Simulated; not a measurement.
# CH4BFSi at 3 levels of theory: results, times and hardware

CH4BFSi (SMILES C[SiH]=BF) has 8 atoms, and is taken here as neutral and with spin multiplicity 1. A geometry optimisation at the B3LYP-D4/def2-SVP level (80 basis functions) took 44 s, on 1 thread of an Arm Neoverse N1. Every run below took under a minute.

Neighbour distances at the start include: Si–C 1.90 Å, B–Si 1.85 Å, B–F 1.31 Å, Si–H 1.47 Å. Geometry optimisations, computed with an electronic-structure code.
- revPBE-D4 (cc-pVDZ, 80 functions): 21 s on 1 thread of an Arm Neoverse V1; energy −454.57456 hartree, dipole 1.19 D
- B3LYP-D4 (def2-SVP, 80 functions): 44 s on 1 thread of an Arm Neoverse N1; energy −454.47937 hartree, dipole 1.07 D
- PBE0 (def2-SVP, 80 functions): 21 s on 1 thread of an Arm Neoverse V2; energy −454.14087 hartree, dipole 1.14 D

No ratio to revPBE-D4/cc-pVDZ is drawn for B3LYP-D4/def2-SVP or PBE0/def2-SVP, since the runs differ in hardware and settings.

The B3LYP-D4/def2-SVP run was launched with `dft run input.yaml --threads 1 --pin off --max-ram 2048MiB --backend cpu --events-out ev --progress --plain --runs-dir out`.

Each time is the wall time of a single run on a shared host, where other jobs can slow it. The times of the program are those of a development build of December 2026. Unless noted, its times include a search for a lower state from other starts. The results hold for the settings shown, and need not be converged.
